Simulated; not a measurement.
# NSO2: results and run times by method

NSO2 (SMILES N#[O+].O=S) has 4 atoms, and is taken here with a charge of +1 and with spin multiplicity 1. A run at the r²SCAN-D4/def2-SVP level (60 basis functions) finished in 3.9 s, on 1 thread of an Intel Xeon at 2.5 GHz (Skylake/Cascade Lake). Every run below took under ten seconds.

Neighbour distances: S–O 1.46 Å, N–O 1.10 Å. No bond of normal length joins NO and SO, which come within 1.88 Å. Single points, run with an electronic-structure code. Hardware for each run: 1 thread of an Intel Xeon at 2.5 GHz (Skylake/Cascade Lake).
- r²SCAN-D4 (def2-SVP, 60 functions; no search from other starts): 3.9 s; energy −602.48349 hartree
- HF (STO-3G, 24 functions): 0.60 s; energy −594.16314 hartree

No cost ratio is given, since the runs differ in settings.

The r²SCAN-D4/def2-SVP run was launched with `dft run input.yaml --threads 1 --pin off --max-ram 2610MiB --events-out events.jsonl --progress --plain --runs-dir runs`.

Times are wall-clock times, each measured once on a host shared with other jobs, which makes it rough. The times of the program are those of a development build of December 2026. Unless noted, its times include a search for a lower state from other starts. Results belong to these settings; their convergence is not shown here.
